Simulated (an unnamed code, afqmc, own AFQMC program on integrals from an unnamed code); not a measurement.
# AFQMC/CISD for CH3Cl

CH3Cl has 5 atoms, and is taken here as neutral and with spin multiplicity 3, which need not be its ground state. A run at the AFQMC/CISD/cc-pVTZ level (106 basis functions) finished in afqmc, on one NVIDIA H100 GPU and 2 threads of an AMD EPYC 7R13 (Zen 3), building on an earlier run.

Neighbour distances: C–H 1.08 to 1.27 Å. No bond of normal length joins Cl and CH3, which come within 1.72 Å. The geometry need not be a minimum. Single points, computed with the unnamed code.

| Method | Basis | Energy (hartree) | Correlation energy (hartree) | Wall time | Hardware | Notes |
| --- | --- | --- | --- | --- | --- | --- |
| LDA | cc-pVDZ (47 functions) | −498.06779 | – | 1.5 s | 1 thread, Arm Neoverse V2 | unrestricted |
| PBE | cc-pVDZ (47 functions) | −499.72154 | – | 3.2 s | 1 thread, Arm Neoverse V2 | unrestricted |
| r²SCAN | cc-pVDZ (47 functions) | −499.91860 | – | 11 s | 1 thread, Arm Neoverse V2 | unrestricted |
| HF | cc-pVDZ (47 functions) | −499.00317 | – | 0.72 s | 1 thread, Arm Neoverse V2 | unrestricted |
| B3LYP | cc-pVDZ (47 functions) | −499.99040 | – | 1.3 s | 1 thread, Arm Neoverse V2 | unrestricted |
| PBE0 | cc-pVDZ (47 functions) | −499.76777 | – | 1.4 s | 1 thread, Arm Neoverse V2 | unrestricted |
| ωB97M-V | cc-pVDZ (47 functions) | −499.90597 | – | 6.0 s | 1 thread, Arm Neoverse V2 | unrestricted |
| B2PLYP | cc-pVDZ (47 functions) | −499.77090 | – | 1.9 s | 1 thread, Arm Neoverse V2 | 6 frozen orbitals; unrestricted |
| MP2 | cc-pVDZ (47 functions) | −499.25944 | −0.25630 | 0.78 s | 1 thread, Arm Neoverse V2 | no frozen orbitals; unrestricted; density fitting |
| RPA@PBE | cc-pVDZ (47 functions) | −499.44013 | −0.45700 | 5.5 s | 1 thread, Arm Neoverse V2 | 6 frozen orbitals; unrestricted |
| SC-NEVPT2(4,4) | cc-pVDZ (47 functions) | −499.25494 | – | 3.0 s | 1 thread, Arm Neoverse V2 | frozen core; restricted open-shell |
| CCSD(T) | cc-pVDZ (47 functions) | −499.29618 | −0.29301 | 3.3 s | 1 thread, Arm Neoverse V2 | 6 frozen orbitals; unrestricted |
| CCSD(T) | def2-QZVPP (217 functions) | −499.45209 | −0.41514 | 16 s | 1 × NVIDIA H100 + 1 thread, AMD EPYC 7R13 (Zen 3) | 6 frozen orbitals; unrestricted |
| CCSDT | STO-3G (17 functions) | −493.64822 | −0.06394 | 0.66 s | 1 thread, Arm Neoverse V2 | 6 frozen orbitals; unrestricted |
| CCSDT(Q) | cc-pVDZ (47 functions) | −499.29740 | −0.29423 | 45 s | 1 thread, Arm Neoverse V2 | 6 frozen orbitals; unrestricted |

No ratio to PBE/cc-pVDZ is drawn for the higher levels, because of different hardware or settings or searches for a lower state. CCSDT(Q)/cc-pVDZ lies 1.22 millihartree below CCSD(T)/cc-pVDZ.

The geometry is the same as above. Single point, run with afqmc (an in-house AFQMC program). Settings: cc-pVTZ (106 functions); unrestricted; 14 correlated electrons; integrals made beforehand. AFQMC/CISD (phaseless, with the CISD trial state; statistical error 0.21 millihartree) on one NVIDIA H100 GPU and 2 threads of an AMD EPYC 7R13 (Zen 3). Result: energy −499.41664 hartree.

The AFQMC/CISD/cc-pVTZ run was launched with `afqmc ham --method phaseless --trial cisd --walkers 900 --populations 20 --least-time 60 --time-step 0.005 --steps-per-block 50 --equilibration-blocks 28 --max-blocks 4000 --target-error 0.00022 --factor-cut 1e-05 --start spin_pure --seed 3975 --release-times 0.24,0.51,0.99,1.62,2.4 --release-step 0.03 --release-every 3 --taylor-order 6`.

Each time is the wall time of a single run on a host shared with other jobs, which makes it rough. Other jobs may have used the GPU too. The times of the unnamed code are those of a development build of December 2026. Unless noted, its times include a search for a lower state from other starts. The results hold for the settings shown, and need not be converged.
